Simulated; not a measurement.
# Si2H6O2: results and run times by method

Si2H6O2 has 10 atoms, and is taken here as neutral and with spin multiplicity 1. A geometry optimisation at the B3LYP/6-31G* level (80 basis functions) finished in 2.4 min, on 1 thread of an Arm Neoverse V1.

Neighbour distances at the start: Si–O 1.67 to 1.68 Å, Si–H 1.47 to 1.49 Å, O–H 0.97 Å. No bond of normal length joins SiH2O2 and SiH4, which come within 2.49 Å. Geometry optimisation, computed with an electronic-structure code. Settings: 6-31G* (80 functions). B3LYP took 2.4 min on 1 thread of an Arm Neoverse V1. Result: energy −733.07664 hartree, dipole 1.60 D.

Neighbour distances at the start: Si–O 1.69 to 1.71 Å, Si–H 1.45 to 1.50 Å, O–H 0.98 Å. No bond of normal length joins SiH2O2 and SiH4, which come within 2.72 Å. Geometry optimisation, computed with an electronic-structure code. Settings: def2-SVP (94 functions). BLYP took 45 s on 2 threads of an Arm Neoverse V1. Result: energy −732.73395 hartree, dipole 1.72 D.

The B3LYP/6-31G* run was launched with `dft run input.yaml --threads 1 --pin off --max-ram 2048MiB --backend cpu --events-out ev --progress --plain --runs-dir out`.

Each time is the wall time of a single run on a shared host, where other jobs can slow it. The program was a development build of December 2026, and later builds may differ in speed. Unless noted, its times include a search for a lower state from other starts. The results hold for the settings shown, and need not be converged.
